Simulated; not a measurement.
# Timings for Si2H4O: PBE, CCSD(T) and more

Si2H4O has 7 atoms, and is taken here as neutral and with spin multiplicity 1. A run at the CCSD(T)/def2-TZVPP level (171 basis functions) needed 23 s, on 2 threads of an Arm Neoverse V2. Every run below took under a minute.

Neighbour distances: Si–Si 2.29 Å, Si–O 1.77 to 2.05 Å, Si–H 1.49 to 1.53 Å, O–H 0.96 Å. Single points, run with an electronic-structure code. Settings: def2-TZVPP (171 functions). Each run used 2 threads of an Arm Neoverse V2.
- PBE-D4: 1.6 s; energy −656.25821 hartree
- r²SCAN-D4: 4.0 s; energy −656.54050 hartree
- B3LYP-D4: 2.2 s; energy −656.68694 hartree
- PBE0-D4: 2.1 s; energy −656.31028 hartree, HOMO–LUMO gap 4.96 eV
- ωB97M-V: 7.5 s; energy −656.56420 hartree
- CCSD(T) (11 frozen orbitals): 23 s; energy −655.60800 hartree, correlation energy −0.53707 hartree

On like hardware and at like settings, r²SCAN-D4 took about 2.4 times as long as PBE-D4, ωB97M-V about 4.6 times and CCSD(T) about 14 times.

The CCSD(T) run was launched with `dft run in.yaml --threads 2 --pin off --events-out ev --progress --plain --max-ram 4352MiB`.

Times are wall-clock times, each measured once on a shared host, where other jobs can slow it. The program was a development build of December 2026, and later builds may differ in speed. Unless noted, its times include a search for a lower state from other starts. Results belong to these settings; their convergence is not shown here.
